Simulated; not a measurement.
# CBFGa: results and run times by method

CBFGa has 4 atoms, and is taken here with a charge of +1 and with spin multiplicity 1. A run at the r²SCAN-D4/def2-SVP level (74 basis functions) took 4.8 s, on 1 thread of an Arm Neoverse N1.

Neighbour distances: Ga–B 2.00 Å, C–F 1.27 Å, B–C 1.33 Å. Single points, run with an electronic-structure code. Hardware for each run: 1 thread of an Arm Neoverse N1.
- r²SCAN-D4 (def2-SVP, 74 functions; no search from other starts): 4.8 s; energy −2086.68705 hartree
- HF (STO-3G, 33 functions): 2.4 s; energy −2060.24169 hartree

No ratio is drawn from the two times, since the runs differ in settings.

The r²SCAN-D4/def2-SVP run was launched with `dft run input.yaml --threads 1 --pin off --max-ram 2610MiB --events-out events.jsonl --progress --plain --runs-dir runs`.

Each time is the wall time of a single run on a shared host, where other jobs can slow it. The program was a development build of December 2026, and later builds may differ in speed. Unless noted, its times include a search for a lower state from other starts. The results hold for the settings shown, and need not be converged.
